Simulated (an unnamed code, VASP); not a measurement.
# Timings for Cu2ZnSnSe4: PBE, HSE06 and more

The system is a crystal of composition Cu2ZnSnSe4. A run at the HSE06 level (8 atoms, 4×4×4 k mesh) needed 2.4 min in the unnamed code, on one NVIDIA H100 GPU and 2 threads of an AMD EPYC 7R13 (Zen 3).

Cell: 8 atoms, space group I-42m, edges of 6.984 Å, angles of 131.9°, 131.9° and 70.4°, 23.11 Å³ per atom. Single points with forces and stress, run with the unnamed code. Settings: no spin polarisation.

| Method | Basis | k mesh | Gap (eV) | Pressure (GPa) | Largest force (eV/Å) | Wall time | Hardware | Notes |
| --- | --- | --- | --- | --- | --- | --- | --- | --- |
| PBE | PAW, 420 eV | 6×6×6 | none | 2.2 | 0.160 | 35 s | 2 threads, Arm Neoverse V1 | also bands on a path |
| r²SCAN | PAW, 500 eV | 6×6×6 | none | 0.0 | 0.002 | 54 s | 2 threads, Arm Neoverse V1 |  |
| HSE06 | PAW, 420 eV | 4×4×4 | 0.61 | 0.6 | 0.345 | 2.4 min | 1 × NVIDIA H100 + 2 threads, AMD EPYC 7R13 (Zen 3) | also bands on a path |

No ratio to PBE is drawn for r²SCAN or HSE06, since the runs differ in hardware or settings.

Starting cell: 8 atoms, space group I-42m, edges of 6.931 Å, angles of 131.8°, 131.8° and 70.5°, 22.64 Å³ per atom. Relaxation of cell and atoms, computed with VASP 6.6.1. Settings: plane waves to 660 eV with PAW (Cu, Se, Sn_d, Zn); a 6×6×6 k mesh; no spin polarisation; r²SCAN+rVV10 with 1 MPI rank on an Intel Xeon (Emerald Rapids). Result: relaxed volume 22.83 Å³/atom, no gap.

r²SCAN+rVV10 includes a first relaxation with PBE.

Each step of the r²SCAN+rVV10 run was launched with `mpirun -np 1 vasp_std > vasp.out`.

Times are wall-clock times, each measured once on a shared host, where other jobs can slow it. Other jobs may have used the GPU too. The times of the unnamed code are those of a development build of December 2026. Gaps are read on the k mesh, which can miss the band edges. Results belong to these settings; their convergence is not shown here.
